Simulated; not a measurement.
# How long does HSE06 take for Cd7Zn5Se12?

The system is an interface cell of composition Cd7Zn5Se12. A run at the HSE06 level (24 atoms, 4×4×1 k mesh) took 72 s, on one NVIDIA H100 GPU and 4 threads of an AMD EPYC 7R13 (Zen 3). Every run below took under five minutes.

Cell: 24 atoms, edges of 3.983, 3.983 and 37.483 Å, angles of 90°. Single point with forces, populations and analysis of states, computed with an electronic-structure code. Settings: plane waves to 420 eV with PAW; a 4×4×1 k mesh; no spin polarisation. HSE06 took 72 s on one NVIDIA H100 GPU and 4 threads of an AMD EPYC 7R13 (Zen 3). Result: gap 1.60 eV, largest force 0.057 eV/Å.

Another structure of this composition, at the start: 24 atoms, edges of 3.983, 3.983 and 36.536 Å, angles of 90°. Relaxation of the atoms and part of the cell, computed with an electronic-structure code. Further output: populations. Settings: plane waves to 420 eV with PAW; a 6×6×1 k mesh; no spin polarisation. PBEsol took 20 s on one NVIDIA H100 GPU and 4 threads of an AMD EPYC 7R13 (Zen 3). Result: gap 0.52 eV.

The HSE06 run was launched with `dft run in.yaml --threads 4 --pin off --max-ram 42750MiB --runs-dir r --events-out ev --progress --plain --backend cuda --devices 0, --max-vram 37GiB`.

Each time is the wall time of a single run on a shared host, where other jobs can slow it. Other jobs may have used the GPU too. The program was a development build of December 2026, and later builds may differ in speed. Gaps lie between the cell's highest filled and lowest empty level on the k mesh. The results hold for the settings shown, and need not be converged.
